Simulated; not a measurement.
C2HBGa at 2 levels of theory: results, times and hardware

C2HBGa has 5 atoms, and is taken here with a charge of +1 and with spin multiplicity 1. A run at the r²SCAN-D4/def2-SVP level (79 basis functions) needed 5.1 s, on 1 thread of an Intel Xeon at 2.5 GHz (Skylake/Cascade Lake). Every run below took under a minute.

Neighbour distances: C–C 1.26 Å, B–C 1.58 Å, Ga–H 1.22 Å. No bond of normal length joins C2B and GaH, which come within 8.47 Å. Single points, run with an electronic-structure code. Each run used 1 thread of an Intel Xeon at 2.5 GHz (Skylake/Cascade Lake).

Method     Basis                    Energy (hartree)  Wall time  Notes
r²SCAN-D4  def2-SVP (79 functions)  −2025.39709       5.1 s      no search from other starts
HF         STO-3G (34 functions)    −1999.86254       10 s

No cost ratio is given, since the runs differ in settings. A busy host probably lengthened the runs of r²SCAN-D4/def2-SVP and HF/STO-3G.

The r²SCAN-D4/def2-SVP run was launched with:
    dft run input.yaml --threads 1 --pin off --max-ram 2610MiB --events-out events.jsonl --progress --plain --runs-dir runs

Times are wall-clock times, each measured once on a host shared with other jobs, which makes it rough. The times of the program are those of a development build of December 2026. Unless noted, its times include a search for a lower state from other starts. The results hold for the settings shown, and need not be converged.
